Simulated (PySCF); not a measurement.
# The cost of calculations on C6H6FNO2

C6H6FNO2 (SMILES N#CC1OCC12COC2F) has 16 atoms, and is taken here as neutral and with spin multiplicity 1. An NMR calculation at the PBE0/pcSseg-1 level (200 basis functions) took 57 s in PySCF, on 1 thread of an Arm Neoverse N1. Every run below took under a minute.

Neighbour distances include: C–F 1.37 Å, C–O 1.39 to 1.44 Å, C–N 1.14 Å, C–C 1.45 to 1.54 Å. NMR calculations, computed with PySCF 2.14.0 (with in-house routines). Settings: density fitting.

| Method | Basis | Mean C shielding (ppm) | Mean H shielding (ppm) | HOMO–LUMO gap (eV) | Wall time | Hardware | Notes |
| --- | --- | --- | --- | --- | --- | --- | --- |
| KT3 | STO-3G (56 functions) | 165.6 | 29.71 | 5.50 | 10 s | 1 thread, Intel Xeon Platinum 8488C (Sapphire Rapids) |  |
| HSE06 | pcSseg-0 (102 functions) | 102.5 | 27.58 | 6.91 | 19 s | 1 thread, Intel Xeon Platinum 8488C (Sapphire Rapids) | continuum solvent, dimethylsulfoxide |
| PBE0 | pcSseg-1 (200 functions) | 101.0 | 26.48 | 8.03 | 57 s | 1 thread, Arm Neoverse N1 | also field gradients |

No ratio to KT3/STO-3G is drawn for HSE06/pcSseg-0 or PBE0/pcSseg-1, since the runs differ in hardware or settings.

Each time is the wall time of a single run on a shared host, where other jobs can slow it. The results hold for the settings shown, and need not be converged.
